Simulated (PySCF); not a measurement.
# The cost of calculations on C8H12F2Si

C8H12F2Si (SMILES C#CC1CCC(C(F)F)C[SiH2]1) has 23 atoms, and is taken here as neutral and with spin multiplicity 1. A run at the B3LYP/def2-SVP level (218 basis functions) finished in 24 s in PySCF, on 1 thread of an AMD EPYC 7B13 (Zen 3). Every run below took under a minute.

Neighbour distances include: Si–C 1.90 to 1.92 Å, C–F 1.36 Å, C–C 1.20 to 1.54 Å, Si–H 1.46 to 1.47 Å. Single points, run with PySCF 2.14.0 (with in-house routines). Settings: density fitting. Each one ran with 1 thread of an AMD EPYC 7B13 (Zen 3).

| Method | Basis | Energy (hartree) | HOMO–LUMO gap (eV) | Dipole (D) | Wall time | Notes |
| --- | --- | --- | --- | --- | --- | --- |
| PBE | 6-31+G* (226 functions) | −800.42860 | 5.73 | 1.66 | 23 s | continuum solvent, acetone |
| B3LYP | def2-SVP (218 functions) | −800.74800 | 7.91 | 1.56 | 24 s | continuum solvent, dimethylsulfoxide |

No ratio is drawn from the two times, since the runs differ in settings.

Each time is the wall time of a single run on a shared host, where other jobs can slow it. The results hold for the settings shown, and need not be converged.
